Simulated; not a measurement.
# Timings for CH4BeGeSi: HF and r²SCAN

CH4BeGeSi has 8 atoms, and is taken here as neutral and with spin multiplicity 1. A run at the r²SCAN-D4/def2-SVP level (93 basis functions) finished in 1.7 s, on 2 threads of an Arm Neoverse V2.

Neighbour distances include: Ge–Si 2.25 Å, Be–Ge 2.39 Å, Si–C 1.76 Å, Be–Si 2.58 Å. Single points, run with an electronic-structure code. Hardware for each run: 2 threads of an Arm Neoverse V2.
- r²SCAN-D4 (def2-SVP, 93 functions; no search from other starts): 1.7 s; energy −2421.14681 hartree
- HF (STO-3G, 41 functions): 0.24 s; energy −2391.32592 hartree

No cost ratio is given, since the runs differ in settings.

The r²SCAN-D4/def2-SVP run was launched with `dft run input.yaml --threads 2 --pin off --max-ram 4350MiB --events-out events.jsonl --progress --plain --runs-dir runs`.

Times are wall-clock times, each measured once on a host shared with other jobs, which makes it rough. The program was a development build of December 2026, and later builds may differ in speed. Unless noted, its times include a search for a lower state from other starts. The results hold for the settings shown, and need not be converged.
